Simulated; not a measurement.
# What PBE and r²SCAN cost for GaSn3

The system is a crystal of composition GaSn3. A relaxation of cell and atoms at the r²SCAN level (4 atoms, 10×10×10 k mesh) finished in 11 min, on 4 threads of an AMD EPYC 7R43 (Zen 3).

Starting cell: 4 atoms, space group Cm, edges of 4.333, 4.333 and 6.185 Å, angles of 105.8°, 109.7° and 97.5°, 25.50 Å³ per atom. Relaxations of cell and atoms, run with an electronic-structure code. Settings: a 10×10×10 k mesh; no spin polarisation. Each run used 4 threads of an AMD EPYC 7R43 (Zen 3).
- PBE (plane waves to 420 eV with PAW; also fields on a grid): 11 min; relaxed volume 26.01 Å³/atom, no gap
- r²SCAN (plane waves to 500 eV with PAW): 11 min; relaxed volume 25.26 Å³/atom, no gap

No ratio is drawn from the two times, since the runs differ in settings.

The r²SCAN run was launched with `dft run input.yaml --threads 4 --pin off --max-ram 6144MiB --backend cpu --events-out ev --progress --plain --runs-dir out`.

Times are wall-clock times, each measured once on a shared host, where other jobs can slow it. The times of the program are those of a development build of December 2026. Results belong to these settings; their convergence is not shown here.
